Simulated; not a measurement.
# Timings for Ti3S3: PBE, RPA@PBE and more

Ti3S3 has 6 atoms, and is taken here as neutral and with spin multiplicity 1. A run at the RPA@PBE/def2-TZVP level (246 basis functions) took 69 s, on 4 threads of an Arm Neoverse V1, building on an earlier run. Every run below took under five minutes.

Neighbour distances: Ti–Ti 2.43 to 2.69 Å, Ti–S 2.25 to 2.45 Å. Single points, computed with an electronic-structure code. Settings: no search from other starts. Hardware for each run: 4 threads of an Arm Neoverse V1.

| Method | Basis | Energy (hartree) | Correlation energy (hartree) | HOMO–LUMO gap (eV) | Wall time | Notes |
| --- | --- | --- | --- | --- | --- | --- |
| PBE-D4 | def2-TZVP (246 functions) | −3742.09955 | – | 0.46 | 7.0 s | started from an earlier run |
| r²SCAN-D4 | def2-TZVP (246 functions) | −3743.06243 | – | 0.73 | 19 s | started from an earlier run |
| HF | 6-31G (120 functions) | −3737.57166 | – | 7.30 | 7.5 s |  |
| B3LYP-D4 | 6-31G (120 functions) | −3742.95187 | – | 2.13 | 8.0 s |  |
| LC-ωPBE | def2-TZVP (246 functions) | −3742.22587 | – | 6.83 | 33 s | started from an earlier run |
| PBE0-D4 | def2-TZVP (246 functions) | −3742.17810 | – | 2.45 | 21 s | started from an earlier run |
| MP2 | def2-TZVP (246 functions) | −3739.49316 | −1.56053 | – | 88 s | 30 frozen orbitals; started from an earlier run |
| RPA@PBE | def2-TZVP (246 functions) | −3740.31690 | −2.65308 | – | 69 s | 30 frozen orbitals; started from an earlier run |

At the same numerical settings on the same kind of machine, B3LYP-D4/6-31G took about 1.1 times as long as HF/6-31G. No ratio to HF/6-31G is drawn for the other higher levels, since the runs differ in settings.

The RPA@PBE/def2-TZVP run was launched with `dft run in.yaml --threads 4 --pin off --events-out ev --progress --plain --max-ram 4787MiB`.

Each time is the wall time of a single run on a host shared with other jobs, which makes it rough. The times of the program are those of a development build of December 2026. Results belong to these settings; their convergence is not shown here.
